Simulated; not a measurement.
# Timings for AlSi2H5F2: HF and r²SCAN

AlSi2H5F2 has 10 atoms, and is taken here as neutral and with spin multiplicity 1. A run at the r²SCAN-D4/def2-SVP level (107 basis functions) finished in 1.4 s, on 1 thread of an AMD EPYC 9R45 (Zen 5). Every run below took under ten seconds.

Neighbour distances: Al–Si 2.35 Å, Si–F 1.63 Å, Al–F 1.68 Å, Si–H 1.45 to 1.52 Å. No bond of normal length joins AlSiH2F and SiH3F, which come within 2.53 Å. Single points, run with an electronic-structure code. Each one ran with 1 thread of an AMD EPYC 9R45 (Zen 5).
- r²SCAN-D4 (def2-SVP, 107 functions; no search from other starts): 1.4 s; energy −1023.57623 hartree, HOMO–LUMO gap 2.99 eV
- HF (STO-3G, 42 functions): 0.16 s; energy −1009.16019 hartree

No ratio is drawn from the two times, since the runs differ in settings.

The r²SCAN-D4/def2-SVP run was launched with `dft run input.yaml --threads 1 --pin off --max-ram 2610MiB --events-out events.jsonl --progress --plain --runs-dir runs`.

Each time is the wall time of a single run on a shared host, where other jobs can slow it. The program was a development build of December 2026, and later builds may differ in speed. Unless noted, its times include a search for a lower state from other starts. The results hold for the settings shown, and need not be converged.
